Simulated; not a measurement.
The cost of calculations on CH7BN2OSi

CH7BN2OSi has 13 atoms, and is taken here as neutral and with spin multiplicity 1. A run at the CCSD(T)/def2-TZVPP level (295 basis functions) needed 20 min, on 4 threads of an Arm Neoverse V1.

Neighbour distances include: Si–N 1.78 Å, C–N 1.30 to 1.33 Å, B–O 1.27 Å, B–C 1.65 Å. Single points, computed with an electronic-structure code. Each one ran with 4 threads of an Arm Neoverse V1.

Method     Basis                       Energy (hartree)  Correlation energy (hartree)  HOMO–LUMO gap (eV)  Dipole (D)  Wall time  Notes
PBE-D4     def2-TZVPP (295 functions)  −541.10147        –                             2.41                7.45        3.8 s      also forces
r²SCAN-D4  def2-TZVPP (295 functions)  −541.38511        –                             2.83                7.60        7.5 s      also forces
B3LYP-D4   def2-TZVPP (295 functions)  −541.59755        –                             4.37                7.70        7.5 s      also forces
PBE0-D4    def2-TZVPP (295 functions)  −541.13998        –                             4.81                –           4.5 s
ωB97X-V    def2-TZVPP (295 functions)  −541.42313        –                             9.45                –           12 s
B2PLYP     def2-TZVPP (295 functions)  −541.23314        –                             –                   –           8.5 s      10 frozen orbitals
MP2        def2-QZVPP (565 functions)  −540.61325        −1.10966                      –                   –           37 s       10 frozen orbitals
CCSD(T)    def2-TZVPP (295 functions)  −540.60343        −1.12078                      –                   –           20 min     10 frozen orbitals

With matching settings and hardware, r²SCAN-D4/def2-TZVPP took about 2.0 times as long as PBE-D4/def2-TZVPP, and B3LYP-D4/def2-TZVPP about 2.0 times. No ratio to PBE-D4/def2-TZVPP is drawn for the other higher levels, since the runs differ in settings.

The CCSD(T)/def2-TZVPP run was launched with:
    dft run in.yaml --threads 4 --pin off --events-out ev --progress --plain --max-ram 10444MiB

Times are wall-clock times, each measured once on a shared host, where other jobs can slow it. The program was a development build of December 2026, and later builds may differ in speed. Unless noted, its times include a search for a lower state from other starts. The results hold for the settings shown, and need not be converged.
